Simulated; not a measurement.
# Li2NiCl4 at 2 levels of theory: results, times and hardware

The system is a crystal of composition Li2NiCl4. A run at the r²SCAN level (14 atoms, 6×6×6 k mesh) needed 3.3 min, on 1 thread of an Intel Xeon 6975P-C (Granite Rapids). Every run below took under five minutes.

Cell: 14 atoms, space group Fd-3m, edges of 7.304 Å, angles of 60°, 19.68 Å³ per atom. Single points with forces, stress and populations, computed with an electronic-structure code. Settings: a 6×6×6 k mesh; spin-polarised. Each one ran with 1 thread of an Intel Xeon 6975P-C (Granite Rapids).

| Method | Basis | Gap (eV) | Pressure (GPa) | Largest force (eV/Å) | Net moment (μB) | Wall time | Notes |
| --- | --- | --- | --- | --- | --- | --- | --- |
| PBE | PAW, 420 eV | none | 0.0 | 0.001 | 4.00 | 3.2 min | also bands on a path, DOS and fields on a grid |
| r²SCAN | PAW, 500 eV | none | −1.0 | 0.070 | 4.00 | 3.3 min |  |

No ratio is drawn from the two times, since the runs differ in settings.

The r²SCAN run was launched with `dft run input.yaml --threads 1 --pin off --max-ram 2560MiB --backend cpu --events-out ev --progress --plain --runs-dir out`.

Each time is the wall time of a single run on a shared host, where other jobs can slow it. The program was a development build of December 2026, and later builds may differ in speed. With spin, its times can include a search for a lower state. Some runs may not have reached the lowest state. The results hold for the settings shown, and need not be converged.
